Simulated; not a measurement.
# What HF and r²SCAN cost for C3H9FSeSi

C3H9FSeSi (SMILES C[Se]CC[SiH2]F) has 15 atoms, and is taken here as neutral and with spin multiplicity 1. A run at the r²SCAN-D4/def2-SVP level (151 basis functions) finished in 1.9 s, on 4 threads of an Arm Neoverse V2. Every run below took under ten seconds.

Neighbour distances include: C–Se 1.95 to 1.98 Å, Si–F 1.61 Å, Si–C 1.90 Å, C–C 1.51 Å. Single points, run with an electronic-structure code. Each run used 4 threads of an Arm Neoverse V2.

| Method | Basis | Energy (hartree) | Wall time | Notes |
| --- | --- | --- | --- | --- |
| r²SCAN-D4 | def2-SVP (151 functions) | −2909.97589 | 1.9 s | no search from other starts |
| HF | STO-3G (56 functions) | −2874.69570 | 0.22 s |  |

No ratio is drawn from the two times, since the runs differ in settings.

The r²SCAN-D4/def2-SVP run was launched with `dft run input.yaml --threads 4 --pin off --max-ram 7830MiB --events-out events.jsonl --progress --plain --runs-dir runs`.

Times are wall-clock times, each measured once on a host shared with other jobs, which makes it rough. The program was a development build of December 2026, and later builds may differ in speed. Unless noted, its times include a search for a lower state from other starts. Results belong to these settings; their convergence is not shown here.
